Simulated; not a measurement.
Ti3Mo2Te3: results and run times by method

The system is a crystal of composition Ti3Mo2Te3. A run at the r²SCAN level (8 atoms, 6×6×10 k mesh) took 88 s, on 1 thread of an Intel Xeon Platinum 8259CL (Cascade Lake).

Cell: 8 atoms, space group P-62m, edges of 7.469, 7.469 and 3.457 Å, angles of 90°, 90° and 120°, 20.88 Å³ per atom. Single points with forces and stress, run with an electronic-structure code. Settings: a 6×6×10 k mesh; no spin polarisation. Each one ran with 1 thread of an Intel Xeon Platinum 8259CL (Cascade Lake).

Method  Basis        Gap (eV)  Pressure (GPa)  Largest force (eV/Å)  Wall time  Notes
PBE     PAW, 420 eV  none      0.0             0.004                 4.7 min    also bands on a path, DOS, Bader charges and populations
r²SCAN  PAW, 500 eV  none      −0.9            0.267                 88 s

No cost ratio is given, since the runs differ in settings.

The r²SCAN run was launched with:
    dft run input.yaml --threads 1 --pin off --max-ram 2560MiB --backend cpu --events-out ev --progress --plain --runs-dir out

Each time is the wall time of a single run on a host shared with other jobs, which makes it rough. The program was a development build of December 2026, and later builds may differ in speed. Results belong to these settings; their convergence is not shown here.
